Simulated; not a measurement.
The cost of calculations on GeSiH2

GeSiH2 has 4 atoms, and is taken here as neutral and with spin multiplicity 5, which need not be its ground state. A run at the CCSDTQ/cc-pVDZ level (55 basis functions) took 87 s, on one NVIDIA H100 GPU and 2 threads of an AMD EPYC 7R13 (Zen 3). Every run below took under five minutes.

Neighbour distances: Ge–Si 2.34 Å, Ge–H 1.58 Å, Si–H 1.51 Å. Single points, run with an electronic-structure code.

Method    Basis                    Energy (hartree)  Correlation energy (hartree)  Wall time  Hardware                                            Notes
PBE       cc-pVTZ (105 functions)  −2367.07839       –                             8.5 s      1 × NVIDIA H100 + 2 threads, AMD EPYC 7R13 (Zen 3)  unrestricted
r²SCAN    cc-pVTZ (105 functions)  −2367.51425       –                             10 s       1 × NVIDIA H100 + 2 threads, AMD EPYC 7R13 (Zen 3)  unrestricted
HF        cc-pVTZ (105 functions)  −2365.36984       –                             1.9 s      1 thread, AMD EPYC 7R13 (Zen 3)                     unrestricted
B3LYP     cc-pVTZ (105 functions)  −2367.60662       –                             7.5 s      1 × NVIDIA H100 + 2 threads, AMD EPYC 7R13 (Zen 3)  unrestricted
PBE0      cc-pVTZ (105 functions)  −2367.16326       –                             6.5 s      1 × NVIDIA H100 + 2 threads, AMD EPYC 7R13 (Zen 3)  unrestricted
ωB97M-V   cc-pVTZ (105 functions)  −2367.39402       –                             8.0 s      1 × NVIDIA H100 + 2 threads, AMD EPYC 7R13 (Zen 3)  unrestricted
B2PLYP    cc-pVTZ (105 functions)  −2367.00324       –                             8.0 s      1 × NVIDIA H100 + 2 threads, AMD EPYC 7R13 (Zen 3)  19 frozen orbitals; unrestricted
RPA@PBE   cc-pVTZ (105 functions)  −2365.68336       −0.35301                      16 s       1 × NVIDIA H100 + 2 threads, AMD EPYC 7R13 (Zen 3)  19 frozen orbitals; unrestricted
CCSD(T)   cc-pVTZ (105 functions)  −2365.56267       −0.19280                      8.5 s      1 × NVIDIA H100 + 2 threads, AMD EPYC 7R13 (Zen 3)  19 frozen orbitals; unrestricted
CCSDT(Q)  cc-pVTZ (105 functions)  −2365.56450       −0.19463                      18 s       1 × NVIDIA H100 + 2 threads, AMD EPYC 7R13 (Zen 3)  19 frozen orbitals; unrestricted
CCSDTQ    cc-pVDZ (55 functions)   −2365.44665       −0.16345                      87 s       1 × NVIDIA H100 + 2 threads, AMD EPYC 7R13 (Zen 3)  19 frozen orbitals; restricted open-shell

No ratio to PBE/cc-pVTZ is drawn for the higher levels, because of different settings or searches for a lower state. CCSDT(Q)/cc-pVTZ lies 1.83 millihartree below CCSD(T)/cc-pVTZ. A busy host probably lengthened the run of CCSDTQ/cc-pVDZ.

The CCSDTQ/cc-pVDZ run was launched with:
    dft run in.yaml --threads 2 --pin off --events-out ev --progress --plain --max-ram 24576MiB --backend cuda --devices 0, --max-vram 18GiB

Times are wall-clock times, each measured once on a shared host, where other jobs can slow it. Other jobs may have used the GPU too. The times of the program are those of a development build of December 2026. Unless noted, its times include a search for a lower state from other starts. Results belong to these settings; their convergence is not shown here.
